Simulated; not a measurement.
# Timings for Sn10H16: PBE and PBE0

Sn10H16 has 26 atoms, and is taken here as neutral and with spin multiplicity 3, which need not be its ground state. A run at the PBE0-D4/def2-TZVP level (596 basis functions) needed 37 s, on one NVIDIA H100 GPU and 2 threads of an AMD EPYC 7R13 (Zen 3).

Neighbour distances: Sn–Sn 2.81 to 2.82 Å, Sn–H 1.74 Å. Single points, run with an electronic-structure code. Settings: def2-TZVP (596 functions); unrestricted; no search from other starts; density fitting; core potential. Hardware for each run: one NVIDIA H100 GPU and 2 threads of an AMD EPYC 7R13 (Zen 3).

| Method | Energy (hartree) | Wall time | Notes |
| --- | --- | --- | --- |
| PBE-D4 | −2152.65315 | 30 s | started from an earlier run |
| PBE0-D4 | −2152.75194 | 37 s |  |

No cost ratio is given, since the runs differ in settings.

The PBE0-D4 run was launched with `dft run in.yaml --threads 2 --pin off --events-out ev --progress --plain --max-ram 32768MiB --backend cuda --devices 0, --max-vram 18GiB`.

Each time is the wall time of a single run on a shared host, where other jobs can slow it. Other jobs may have used the GPU too. The times of the program are those of a development build of December 2026. Results belong to these settings; their convergence is not shown here.
